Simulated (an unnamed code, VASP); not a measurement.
Timings for Ag2S: PBE, B3LYP and more

The system is a crystal of composition Ag2S. A run at the B3LYP level (3 atoms, 4×4×4 k mesh) took 15 s in the unnamed code, on one NVIDIA H100 GPU and 2 threads of an AMD EPYC 7R13 (Zen 3).

Cell: 3 atoms, space group Fm-3m, edges of 4.418 Å, angles of 60°, 20.33 Å³ per atom. Single points with forces and stress, run with the unnamed code. Settings: no spin polarisation.

Method   Basis        k mesh  Gap (eV)  Pressure (GPa)  Wall time  Hardware                                                Notes
PBE      PAW, 420 eV  6×6×6   none      −0.3            2.0 s      1 thread, Arm Neoverse V1
r²SCAN   PAW, 500 eV  7×7×7   none      −1.8            5.8 s      2 threads, Intel Xeon 6975P-C (Granite Rapids)          also bands on a path and fields on a grid
HF       PAW, 420 eV  4×4×4   6.12      10.3            19 s       1 × NVIDIA H100 + 2 threads, AMD EPYC 7R13 (Zen 3)
B3LYP    PAW, 420 eV  4×4×4   none      3.8             15 s       1 × NVIDIA H100 + 2 threads, AMD EPYC 7R13 (Zen 3)
HSE06    PAW, 420 eV  4×4×4   none      −0.6            81 s       2 threads, Intel Xeon Platinum 8488C (Sapphire Rapids)  also bands on a path
PBEsol0  PAW, 420 eV  4×4×4   none      −4.0            15 s       1 × NVIDIA H100 + 2 threads, AMD EPYC 7R13 (Zen 3)

No ratio to PBE is drawn for the higher levels, since the runs differ in hardware and settings.

The cell is the same as above. Single points, computed with VASP 6.6.1. Settings: a 4×4×4 k mesh; no spin polarisation.

Method  Basis                Gap (eV)  Pressure (GPa)  Notes
PBE     PAW (Ag, S), 520 eV  none      −0.1            also fields on a grid
HF      PAW (Ag, S), 400 eV  6.16      9.1             also fields on a grid
HSE06   PAW (Ag, S), 400 eV  none      −1.0

Starting cell: 3 atoms, space group Fm-3m, edges of 4.409 Å, angles of 60°, 20.21 Å³ per atom. Relaxations of cell and atoms, run with the unnamed code. Settings: no spin polarisation.

Method  Basis        k mesh    Relaxed volume (Å³/atom)  Gap (eV)  Wall time  Hardware
LDA     PAW, 420 eV  12×12×12  18.11                     none      60 s       1 thread, AMD EPYC (Zen 3)
r²SCAN  PAW, 500 eV  6×6×6     19.80                     none      14 s       2 threads, Arm Neoverse N1

No ratio is drawn from the two times, since the runs differ in hardware and settings.

Starting cell: 3 atoms, space group Fm-3m, edges of 4.379 Å, angles of 60°, 19.80 Å³ per atom. Relaxation of cell and atoms, computed with VASP 6.6.1. Settings: plane waves to 500 eV with PAW (Ag, S); a 4×4×4 k mesh; no spin polarisation. HSE06 result: relaxed volume 20.11 Å³/atom, no gap.

Each step of the HSE06 (VASP, relaxation) run was launched with:
    mpirun -np 1 vasp_std > vasp.out

Times are wall-clock times, each measured once on a shared host, where other jobs can slow it. Other jobs may have used the GPU too. The times of the unnamed code are those of a development build of December 2026. Gaps are read on the k mesh, which can miss the band edges. Results belong to these settings; their convergence is not shown here.
